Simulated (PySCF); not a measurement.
# Timings for C3H10ClGaO: LC-ωPBE and PBE0

C3H10ClGaO has 16 atoms, and is taken here as neutral and with spin multiplicity 1. A TDDFT calculation at the PBE0/def2-SVPD level (228 basis functions) took 60 s in PySCF, on 1 thread of an Arm Neoverse V1.

Neighbour distances include: Ga–Cl 2.44 Å, Ga–O 2.16 Å, Ga–C 2.01 Å, C–Cl 1.83 Å. TDDFT calculations with polarisability, run with PySCF 2.14.0 (with in-house routines). Settings: density fitting. Each run used 1 thread of an Arm Neoverse V1.

| Method | Basis | Lowest singlet excitation (eV) | HOMO–LUMO gap (eV) | Wall time | Notes |
| --- | --- | --- | --- | --- | --- |
| LC-ωPBE | 3-21G (91 functions) | 6.71 | 12.99 | 16 s | 1 singlet and 2 triplets |
| PBE0 | def2-SVPD (228 functions) | 6.04 | 7.36 | 60 s | 6 singlets and 2 triplets; also fields on a grid |

No cost ratio is given, since the runs differ in settings.

Times are wall-clock times, each measured once on a shared host, where other jobs can slow it. The results hold for the settings shown, and need not be converged.
